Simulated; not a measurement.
# Cs2PdAs2: results and run times by method

The system is a crystal of composition Cs2PdAs2. A relaxation of cell and atoms at the r²SCAN+rVV10 level (5 atoms, 6×6×6 k mesh) took 1.9 min, on 2 threads of an Arm Neoverse V2.

Starting cell: 5 atoms, space group Immm, edges of 6.819 Å, angles of 143.7°, 118.9° and 73.2°, 32.25 Å³ per atom. Relaxation of cell and atoms, computed with an electronic-structure code. Settings: plane waves to 500 eV with PAW; a 6×6×6 k mesh; no spin polarisation. r²SCAN+rVV10 took 1.9 min on 2 threads of an Arm Neoverse V2. Result: relaxed volume 32.95 Å³/atom, no gap.

Starting cell: 10 atoms, space group P1, edges of 6.762, 6.809 and 13.613 Å, angles of 142.9°, 119.2° and 73.5°, 32.31 Å³ per atom. Relaxation of cell and atoms, computed with an electronic-structure code. Settings: plane waves to 420 eV with PAW; a 4×4×4 k mesh; no spin polarisation. PBEsol took 3.6 min on 2 threads of an Arm Neoverse V2. Result: relaxed volume 32.41 Å³/atom, no gap.

The r²SCAN+rVV10 run was launched with `dft run input.yaml --threads 2 --pin off --max-ram 2211MiB --backend cpu --events-out ev --progress --plain --runs-dir out`.

Times are wall-clock times, each measured once on a shared host, where other jobs can slow it. The program was a development build of December 2026, and later builds may differ in speed. The results hold for the settings shown, and need not be converged.
